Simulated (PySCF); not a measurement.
# The cost of calculations on C7H10O3

C7H10O3 (SMILES CC(=O)OC1CCC=CO1) has 20 atoms, and is taken here as neutral and with spin multiplicity 1. An NMR calculation at the PBE0/pcseg-1 level (190 basis functions) needed 32 s in PySCF, on 1 thread of an Intel Xeon Platinum 8375C (Ice Lake). Every run below took under a minute.

Neighbour distances: C–O 1.20 to 1.45 Å, C–C 1.33 to 1.53 Å, C–H 1.08 to 1.10 Å. NMR calculation, run with PySCF 2.14.0 (with in-house routines). Settings: pcseg-1 (190 functions); density fitting. PBE0 took 32 s on 1 thread of an Intel Xeon Platinum 8375C (Ice Lake). Result: mean C shielding 110.6 ppm, mean H shielding 28.52 ppm, HOMO–LUMO gap 7.09 eV.

The geometry is the same as above. Single point, computed with PySCF 2.14.0 (with in-house routines). Settings: def2-SVP (190 functions); density fitting. HF took 5.2 s on 1 thread of an Intel Xeon Platinum 8375C (Ice Lake). Result: energy −495.11321 hartree, HOMO–LUMO gap 13.93 eV, dipole 2.16 D.

Each time is the wall time of a single run on a shared host, where other jobs can slow it. The results hold for the settings shown, and need not be converged.
